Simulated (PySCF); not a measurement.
What BP86 and M06-L cost for C3H3HfO2

C3H3HfO2 has 9 atoms, and is taken here with a charge of +3 and with spin multiplicity 1. A run at the M06-L level (117 basis functions) needed 11 s in PySCF, on 2 threads of an Arm Neoverse V1, building on an earlier run. Every run below took under a minute.

Neighbour distances include: Hf–O 1.88 Å, Hf–C 3.02 Å, C–O 1.35 Å, C–C 1.39 Å. Single points with forces, run with PySCF 2.14.0. Settings: Hf def2-SVP with ECP60, O def2-SVP, C def2-SVP, H def2-SVP (117 functions); density fitting; started from an earlier run. Each one ran with 2 threads of an Arm Neoverse V1.

Method  Energy (hartree)  HOMO–LUMO gap (eV)  Wall time
BP86    −313.12714        2.04                7.7 s
M06-L   −313.04850        2.30                11 s

No cost ratio is given, because of a start from an earlier run.

The M06-L run was launched with:
    OMP_NUM_THREADS=2 python run.py

Each time is the wall time of a single run on a shared host, where other jobs can slow it. The results hold for the settings shown, and need not be converged.
